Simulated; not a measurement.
# Timings for Si3H3O: HF and r²SCAN

Si3H3O (SMILES O=[SiH][SiH]=[SiH]) has 7 atoms, and is taken here as neutral and with spin multiplicity 2. A run at the r²SCAN-D4/def2-SVP level (83 basis functions) needed 5.4 s, on 2 threads of an AMD EPYC 7R43 (Zen 3). Every run below took under ten seconds.

Neighbour distances: Si–Si 2.23 to 2.30 Å, Si–O 1.52 Å, Si–H 1.48 to 1.51 Å. Single points, computed with an electronic-structure code. Settings: unrestricted. Each run used 2 threads of an AMD EPYC 7R43 (Zen 3).

| Method | Basis | Energy (hartree) | Wall time | Notes |
| --- | --- | --- | --- | --- |
| r²SCAN-D4 | def2-SVP (83 functions) | −944.94598 | 5.4 s | no search from other starts |
| HF | STO-3G (35 functions) | −932.23316 | 1.7 s |  |

No cost ratio is given, since the runs differ in settings. ⟨S²⟩ of the unrestricted determinant reaches 1.37, against 0.75 for a pure spin state.

The r²SCAN-D4/def2-SVP run was launched with `dft run input.yaml --threads 2 --pin off --max-ram 4350MiB --events-out events.jsonl --progress --plain --runs-dir runs`.

Times are wall-clock times, each measured once on a host shared with other jobs, which makes it rough. The program was a development build of December 2026, and later builds may differ in speed. Unless noted, its times include a search for a lower state from other starts. Results belong to these settings; their convergence is not shown here.
